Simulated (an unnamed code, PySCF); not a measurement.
# C4H5Br at 4 levels of theory: results, times and hardware

C4H5Br (SMILES C=CC(=C)Br) has 10 atoms, and is taken here as neutral and with spin multiplicity 1. A run at the CCSD(T)/def2-SVP level (113 basis functions) took 23 s in the unnamed code, on 2 threads of an Arm Neoverse V1.

Neighbour distances: C–Br 1.92 Å, C–C 1.34 to 1.46 Å, C–H 1.09 to 1.10 Å. Single points, computed with the unnamed code. Each one ran with 2 threads of an Arm Neoverse V1.

| Method | Basis | Energy (hartree) | Correlation energy (hartree) | Wall time | Notes |
| --- | --- | --- | --- | --- | --- |
| MP2 | def2-TZVPP (242 functions) | −2727.73287 | −0.92283 | 11 s | 13 frozen orbitals |
| CCSD(T) | def2-SVP (113 functions) | −2727.15385 | −0.83146 | 23 s | 13 frozen orbitals |

No ratio is drawn from the two times, since the runs differ in settings.

Another geometry was used too. Neighbour distances: C–Br 1.87 Å, C–C 1.32 to 1.46 Å, C–H 1.02 to 1.17 Å. The geometry need not be a minimum. TDDFT calculation with polarisability, computed with PySCF 2.14.0 (with in-house routines). Settings: def2-SVPD (161 functions); density fitting; PBE0 (5 singlets). Result: lowest singlet excitation 5.30 eV, HOMO–LUMO gap 5.75 eV.

Another geometry was used too. Neighbour distances: C–Br 1.92 Å, C–C 1.33 to 1.45 Å, C–H 1.08 Å. Single point, run with the unnamed code. Settings: def2-SVP (113 functions); no search from other starts. r²SCAN-D4 took 2.0 s on 2 threads of an Intel Xeon at 2.7 GHz. Result: energy −2729.01331 hartree.

The CCSD(T)/def2-SVP run was launched with `dft run input.yaml --threads 2 --pin off --max-ram 5220MiB --events-out events.jsonl --progress --plain --runs-dir runs`.

Each time is the wall time of a single run on a shared host, where other jobs can slow it. The times of the unnamed code are those of a development build of December 2026. Unless noted, its times include a search for a lower state from other starts. Results belong to these settings; their convergence is not shown here.
